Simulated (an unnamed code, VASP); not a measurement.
# RbRhI4 at 2 levels of theory: results, times and hardware

The system is a crystal of composition RbRhI4. A relaxation of cell and atoms at the r²SCAN+rVV10 level (6 atoms, 4×4×4 k mesh) needed 5.0 min in the unnamed code, on 2 threads of an AMD EPYC 7R43 (Zen 3).

Starting cell: 6 atoms, space group I4/m, edges of 6.749 Å, angles of 103.3°, 103.3° and 122.7°, 37.82 Å³ per atom. Relaxation of cell and atoms, run with the unnamed code. Further output: fields on a grid. Settings: plane waves to 500 eV with PAW; a 4×4×4 k mesh; no spin polarisation. r²SCAN+rVV10 took 5.0 min on 2 threads of an AMD EPYC 7R43 (Zen 3). Result: relaxed volume 37.85 Å³/atom, no gap.

The cell is the same as at the start above. Single point with forces and stress, computed with VASP 6.6.1. Settings: plane waves to 500 eV with PAW (I, Rb_sv, Rh_pv); a 4×4×4 k mesh; no spin polarisation; PBEsol. Result: no gap, pressure 0.0 GPa, largest force 0.008 eV/Å.

The r²SCAN+rVV10 run was launched with `dft run input.yaml --threads 2 --pin off --max-ram 2211MiB --backend cpu --events-out ev --progress --plain --runs-dir out`.

Times are wall-clock times, each measured once on a shared host, where other jobs can slow it. The unnamed code was a development build of December 2026, and later builds may differ in speed. The results hold for the settings shown, and need not be converged.
